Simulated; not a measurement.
# CH4GaN: results and run times by method

CH4GaN (SMILES N[CH2][Ga]) has 7 atoms, and is taken here as neutral and with spin multiplicity 1. A run at the CCSD(T)/def2-TZVP level (134 basis functions) finished in 50 s, on 1 thread of an Intel Xeon at 2.5 GHz (Skylake/Cascade Lake). Every run below took under a minute.

Neighbour distances: Ga–C 2.14 Å, C–N 1.52 Å, N–H 1.02 Å, C–H 1.10 Å. Single points, computed with an electronic-structure code. Each run used 1 thread of an Intel Xeon at 2.5 GHz (Skylake/Cascade Lake).
- r²SCAN-D4 (def2-SVP, 80 functions; no search from other starts): 3.3 s; energy −2019.68997 hartree
- HF (STO-3G, 32 functions): 2.2 s; energy −1994.24200 hartree

No ratio is drawn from the two times, since the runs differ in settings.

Another geometry was used too. Neighbour distances: Ga–C 2.07 Å, C–N 1.49 Å, N–H 1.02 Å, C–H 1.10 Å. Single point, run with an electronic-structure code. Settings: def2-TZVP (134 functions). CCSD(T) (11 frozen orbitals) took 50 s on 1 thread of an Intel Xeon at 2.5 GHz (Skylake/Cascade Lake). Result: energy −2018.51916 hartree, correlation energy −0.63173 hartree.

The CCSD(T)/def2-TZVP run was launched with `dft run input.yaml --threads 1 --pin off --max-ram 2610MiB --events-out events.jsonl --progress --plain --runs-dir runs`.

Times are wall-clock times, each measured once on a shared host, where other jobs can slow it. The program was a development build of December 2026, and later builds may differ in speed. Unless noted, its times include a search for a lower state from other starts. The results hold for the settings shown, and need not be converged.
